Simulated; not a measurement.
# Timings for YF3: PBE and r²SCAN

The system is a crystal of composition YF3. A relaxation of cell and atoms at the r²SCAN level (4 atoms, 6×6×6 k mesh) needed 24 s, on 1 thread of an Intel Xeon 6975P-C (Granite Rapids).

Starting cell: 4 atoms, space group I4/mmm, edges of 4.818 Å, angles of 135.6°, 135.6° and 64.7°, 13.52 Å³ per atom. Relaxations of cell and atoms, computed with an electronic-structure code. Settings: a 6×6×6 k mesh; no spin polarisation. Each run used 1 thread of an Intel Xeon 6975P-C (Granite Rapids).

| Method | Basis | Relaxed volume (Å³/atom) | Gap (eV) | Wall time |
| --- | --- | --- | --- | --- |
| PBE | PAW, 420 eV | 10.85 | 5.04 | 10 s |
| r²SCAN | PAW, 500 eV | 10.49 | 5.86 | 24 s |

No cost ratio is given, since the runs differ in settings.

The r²SCAN run was launched with `dft run input.yaml --threads 1 --pin off --max-ram 3072MiB --backend cpu --events-out ev --progress --plain --runs-dir out`.

Times are wall-clock times, each measured once on a shared host, where other jobs can slow it. The times of the program are those of a development build of December 2026. Gaps are read on the k mesh, which can miss the band edges. The results hold for the settings shown, and need not be converged.
